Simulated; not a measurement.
# Zn12S12 at 5 levels of theory: results, times and hardware

Zn12S12 has 24 atoms, and is taken here as neutral and with spin multiplicity 1. A run at the MP2/def2-SVP level (588 basis functions) needed 9.0 s, on one NVIDIA H100 GPU and 4 threads of an AMD EPYC 7R13 (Zen 3), building on an earlier run.

Neighbour distances: Zn–Zn 2.82 to 3.04 Å, Zn–S 2.19 to 2.76 Å. Single points, run with an electronic-structure code. Settings: no search from other starts. Each run used one NVIDIA H100 GPU and 4 threads of an AMD EPYC 7R13 (Zen 3).

| Method | Basis | Energy (hartree) | Correlation energy (hartree) | HOMO–LUMO gap (eV) | Wall time | Notes |
| --- | --- | --- | --- | --- | --- | --- |
| PBE-D4 | def2-TZVP (1020 functions) | −26127.21876 | – | 2.01 | 8.0 s | density fitting; started from an earlier run |
| r²SCAN-D4 | def2-SVP (588 functions) | −26127.31905 | – | 2.31 | 6.0 s | density fitting; started from an earlier run |
| HF | STO-3G (324 functions) | −25805.57060 | – | 4.76 | 23 s |  |
| PBE0-D4 | def2-TZVP (1020 functions) | −26127.82884 | – | 3.68 | 14 s | density fitting; started from an earlier run |
| MP2 | def2-SVP (588 functions) | −26105.85771 | −5.15975 | – | 9.0 s | 168 frozen orbitals; started from an earlier run |

No ratio to PBE-D4/def2-TZVP is drawn for r²SCAN-D4/def2-SVP, PBE0-D4/def2-TZVP or MP2/def2-SVP, because of different settings or a start from an earlier run. A busy host probably lengthened the runs of PBE-D4/def2-TZVP, r²SCAN-D4/def2-SVP and PBE0-D4/def2-TZVP.

The MP2/def2-SVP run was launched with `dft run in.yaml --threads 4 --pin off --events-out ev --progress --plain --max-ram 46080MiB --backend cuda --devices 0, --max-vram 37GiB`.

Each time is the wall time of a single run on a shared host, where other jobs can slow it. Other jobs may have used the GPU too. The times of the program are those of a development build of December 2026. The results hold for the settings shown, and need not be converged.
